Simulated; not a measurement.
# Timings for Hf2Se: PBE and r²SCAN

The system is a crystal of composition Hf2Se. A relaxation of cell and atoms at the r²SCAN level (6 atoms, 12×12×4 k mesh) needed 4.8 min, on 1 thread of an Intel Xeon Platinum 8375C (Ice Lake). Every run below took under five minutes.

Starting cell: 6 atoms, space group P6_3/mmc, edges of 3.436, 3.436 and 12.187 Å, angles of 90°, 90° and 120°, 20.77 Å³ per atom. Relaxations of cell and atoms, computed with an electronic-structure code. Settings: a 12×12×4 k mesh; no spin polarisation.

| Method | Basis | Relaxed volume (Å³/atom) | Gap (eV) | Wall time | Hardware |
| --- | --- | --- | --- | --- | --- |
| PBE | PAW, 420 eV | 21.10 | none | 3.8 min | 1 thread, Arm Neoverse V1 |
| r²SCAN | PAW, 500 eV | 20.88 | none | 4.8 min | 1 thread, Intel Xeon Platinum 8375C (Ice Lake) |

No ratio is drawn from the two times, since the runs differ in hardware and settings.

The r²SCAN run was launched with `dft run input.yaml --threads 1 --pin off --max-ram 2560MiB --backend cpu --events-out ev --progress --plain --runs-dir out`.

Times are wall-clock times, each measured once on a host shared with other jobs, which makes it rough. The times of the program are those of a development build of December 2026. The results hold for the settings shown, and need not be converged.
